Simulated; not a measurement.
# How long does r²SCAN take for Si3H2OF?

Si3H2OF (SMILES F[Si][Si][Si].O) has 7 atoms, and is taken here as neutral and with spin multiplicity 2. A run at the r²SCAN-D4/def2-SVP level (92 basis functions) finished in 2.6 s, on 2 threads of an Intel Xeon 6975P-C (Granite Rapids). Every run below took under ten seconds.

Neighbour distances: Si–Si 2.18 to 2.22 Å, Si–F 1.77 Å, O–H 0.96 to 0.97 Å. No bond of normal length joins Si3F and H2O, which come within 1.86 Å. Single points, run with an electronic-structure code. Settings: unrestricted. Each run used 2 threads of an Intel Xeon 6975P-C (Granite Rapids).
- r²SCAN-D4 (def2-SVP, 92 functions; no search from other starts): 2.6 s; energy −1044.07893 hartree
- HF (STO-3G, 39 functions): 1.1 s; energy −1029.63172 hartree

No ratio is drawn from the two times, since the runs differ in settings. ⟨S²⟩ of the unrestricted determinant reaches 1.71, against 0.75 for a pure spin state.

The r²SCAN-D4/def2-SVP run was launched with `dft run input.yaml --threads 2 --pin off --max-ram 4350MiB --events-out events.jsonl --progress --plain --runs-dir runs`.

Times are wall-clock times, each measured once on a host shared with other jobs, which makes it rough. The times of the program are those of a development build of December 2026. Unless noted, its times include a search for a lower state from other starts. Results belong to these settings; their convergence is not shown here.
